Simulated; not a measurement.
# Ga4H12O12: results and run times by method

Ga4H12O12 has 28 atoms, and is taken here as neutral and with spin multiplicity 3, which need not be its ground state. A run at the PBE0-D4/def2-TZVP level (636 basis functions) needed 16 s, on one NVIDIA H100 GPU and 2 threads of an AMD EPYC 7R13 (Zen 3).

Neighbour distances: Ga–Ga 2.92 to 3.01 Å, Ga–O 1.78 to 2.10 Å, O–H 0.96 to 1.00 Å. Single points, run with an electronic-structure code. Settings: def2-TZVP (636 functions); unrestricted; no search from other starts; density fitting. Each run used one NVIDIA H100 GPU and 2 threads of an AMD EPYC 7R13 (Zen 3).

| Method | Energy (hartree) | Wall time | Notes |
| --- | --- | --- | --- |
| PBE-D4 | −8608.03139 | 10 s | started from an earlier run |
| PBE0-D4 | −8608.13345 | 16 s |  |

No ratio is drawn from the two times, since the runs differ in settings.

The PBE0-D4 run was launched with `dft run in.yaml --threads 2 --pin off --events-out ev --progress --plain --max-ram 32768MiB --backend cuda --devices 0, --max-vram 18GiB`.

Times are wall-clock times, each measured once on a shared host, where other jobs can slow it. Other jobs may have used the GPU too. The program was a development build of December 2026, and later builds may differ in speed. Results belong to these settings; their convergence is not shown here.
